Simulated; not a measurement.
# PS3 at 11 levels of theory: results, times and hardware

PS3 has 4 atoms, and is taken here as neutral and with spin multiplicity 2. A run at the CCSD(T)/def2-TZVPP level (168 basis functions) finished in 67 s, on 4 threads of an Arm Neoverse V1, building on an earlier run. Every run below took under five minutes.

Neighbour distances: S–S 1.97 Å, P–S 1.92 to 2.36 Å. Single points, computed with an electronic-structure code. Settings: unrestricted; no search from other starts. Hardware for each run: 4 threads of an Arm Neoverse V1.

| Method | Basis | Energy (hartree) | Correlation energy (hartree) | Dipole (D) | Wall time | Notes |
| --- | --- | --- | --- | --- | --- | --- |
| PBE-D4 | def2-TZVP (148 functions) | −1535.35092 | – | 1.77 | 1.9 s | started from an earlier run; also forces |
| revPBE-D4 | def2-TZVP (148 functions) | −1535.74273 | – | – | 1.8 s | started from an earlier run |
| r²SCAN-D4 | def2-TZVP (148 functions) | −1535.89258 | – | – | 4.7 s | started from an earlier run |
| HF | 6-31G (52 functions) | −1533.03936 | – | – | 0.35 s |  |
| B3LYP-D4 | def2-TZVP (148 functions) | −1536.06508 | – | – | 3.0 s | started from an earlier run |
| BHLYP-D4 | def2-TZVP (148 functions) | −1535.97605 | – | – | 3.2 s | started from an earlier run |
| PBE0-D4 | def2-TZVP (148 functions) | −1535.45402 | – | – | 3.1 s | started from an earlier run |
| B2PLYP | def2-TZVP (148 functions) | −1535.48565 | – | – | 4.1 s | 20 frozen orbitals; started from an earlier run |
| MP2 | def2-TZVP (148 functions) | −1534.01165 | −0.64645 | – | 2.0 s | 20 frozen orbitals; started from an earlier run |
| RPA@PBE | def2-TZVP (148 functions) | −1534.37368 | −1.07087 | – | 2.8 s | 20 frozen orbitals; started from an earlier run |
| CCSD(T) | def2-TZVPP (168 functions) | −1534.10236 | −0.73691 | – | 67 s | 20 frozen orbitals; started from an earlier run |

No ratio to PBE-D4/def2-TZVP is drawn for the higher levels, since the runs differ in settings.

The CCSD(T)/def2-TZVPP run was launched with `dft run in.yaml --threads 4 --pin off --events-out ev --progress --plain --max-ram 3916MiB`.

Each time is the wall time of a single run on a host shared with other jobs, which makes it rough. The times of the program are those of a development build of December 2026. The results hold for the settings shown, and need not be converged.
